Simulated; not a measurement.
# How long does HSE06 take for Ag2BiO3?

The system is a periodic cell of composition Ag2BiO3. A run at the HSE06 level (24 atoms, 4×2×2 k mesh) took 11 min, on 6 threads of an Intel Xeon Platinum 8375C (Ice Lake).

Cell: 24 atoms, space group Pc, edges of 6.042, 6.302 and 11.303 Å, angles of 90°, 121.9° and 90°, 15.22 Å³ per atom. Single points with forces, stress, DOS, Bader charges, populations and fields on a grid, run with an electronic-structure code. Settings: no spin polarisation. Each run used 6 threads of an Intel Xeon Platinum 8375C (Ice Lake).

| Method | Basis | k mesh | Gap (eV) | Pressure (GPa) | Largest force (eV/Å) | Wall time | Notes |
| --- | --- | --- | --- | --- | --- | --- | --- |
| r²SCAN | PAW (an earlier set), 500 eV | 4×4×4 | 0.98 | 0.0 | 0.008 | 3.4 min | also bands on a path |
| HSE06 | PAW (an earlier set), 420 eV | 4×2×2 | 1.59 | −0.3 | 0.436 | 11 min | also bands on a path |
| PBE0 | PAW (an earlier set), 420 eV | 4×2×2 | 2.29 | −0.4 | 0.482 | 5.6 min |  |

No ratio to r²SCAN is drawn for HSE06 or PBE0, since the runs differ in settings.

Starting cell: 24 atoms, space group Pc, edges of 5.955, 6.310 and 11.059 Å, angles of 90°, 120.1° and 90°, 14.99 Å³ per atom. Relaxation of cell and atoms, computed with an electronic-structure code. Settings: plane waves to 500 eV with PAW (an earlier set); a 4×4×2 k mesh; no spin polarisation. r²SCAN took 9.4 min on 6 threads of an Intel Xeon Platinum 8375C (Ice Lake). Result: relaxed volume 15.22 Å³/atom, gap 0.98 eV.

The HSE06 run was launched with `dft run input.yaml --threads 6 --pin off --max-ram 14336MiB --backend cpu --events-out ev --progress --plain --runs-dir out`.

Each time is the wall time of a single run on a host shared with other jobs, which makes it rough. The times of the program are those of a development build of December 2026. Gaps are read on the k mesh, which can miss the band edges. Results belong to these settings; their convergence is not shown here.
